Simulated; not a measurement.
# Timings for Si24AsH34: PBE, PBE0 and more

Si24AsH34 has 59 atoms, and is taken here as neutral and with spin multiplicity 2. A run at the PBE0-D4/def2-TZVP level (1140 basis functions) took 26 s, on one NVIDIA H100 GPU and 4 threads of an AMD EPYC 7R13 (Zen 3).

Neighbour distances: Si–As 2.36 Å, Si–Si 2.35 to 2.41 Å, Si–H 1.49 to 1.53 Å. Single points, run with an electronic-structure code. Settings: def2-TZVP (1140 functions); unrestricted; no search from other starts; density fitting. Each run used one NVIDIA H100 GPU and 4 threads of an AMD EPYC 7R13 (Zen 3).
- PBE-D4 (started from an earlier run): 15 s; energy −9200.79874 hartree
- r²SCAN-D4 (started from an earlier run): 16 s; energy −9204.00195 hartree
- PBE0-D4: 26 s; energy −9201.55019 hartree

No ratio to PBE-D4 is drawn for r²SCAN-D4 or PBE0-D4, because of different settings or a start from an earlier run.

The PBE0-D4 run was launched with `dft run in.yaml --threads 4 --pin off --events-out ev --progress --plain --max-ram 46080MiB --backend cuda --devices 0, --max-vram 37GiB`.

Each time is the wall time of a single run on a host shared with other jobs, which makes it rough. Other jobs may have used the GPU too. The program was a development build of December 2026, and later builds may differ in speed. The results hold for the settings shown, and need not be converged.
